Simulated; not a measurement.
# What PBE and RPA@PBE cost for Hg2O

Hg2O has 3 atoms, and is taken here as neutral and with spin multiplicity 5, which need not be its ground state. A run at the RPA@PBE/def2-TZVP level (117 basis functions) finished in 2.7 s, on 4 threads of an Arm Neoverse V2, building on an earlier run. Every run below took under a minute.

Neighbour distances: Hg–Hg 3.19 Å, Hg–O 2.36 Å. Single points, run with an electronic-structure code. Settings: def2-TZVP (117 functions); unrestricted; no search from other starts; core potential; started from an earlier run. Each run used 4 threads of an Arm Neoverse V2.
- PBE-D4: 2.1 s; energy −382.00596 hartree
- r²SCAN-D4: 7.5 s; energy −382.11227 hartree
- B3LYP-D4: 2.7 s; energy −382.12178 hartree
- HSE06-D4: 2.1 s; energy −381.91863 hartree
- ωB97M-V: 18 s; energy −381.80882 hartree
- RPA@PBE (1 frozen orbital): 2.7 s; energy −381.11601 hartree, correlation energy −1.41404 hartree

No ratio to PBE-D4 is drawn for the higher levels, because of a start from an earlier run.

The RPA@PBE run was launched with `dft run in.yaml --threads 4 --pin off --events-out ev --progress --plain --max-ram 3916MiB`.

Each time is the wall time of a single run on a shared host, where other jobs can slow it. The program was a development build of December 2026, and later builds may differ in speed. Results belong to these settings; their convergence is not shown here.
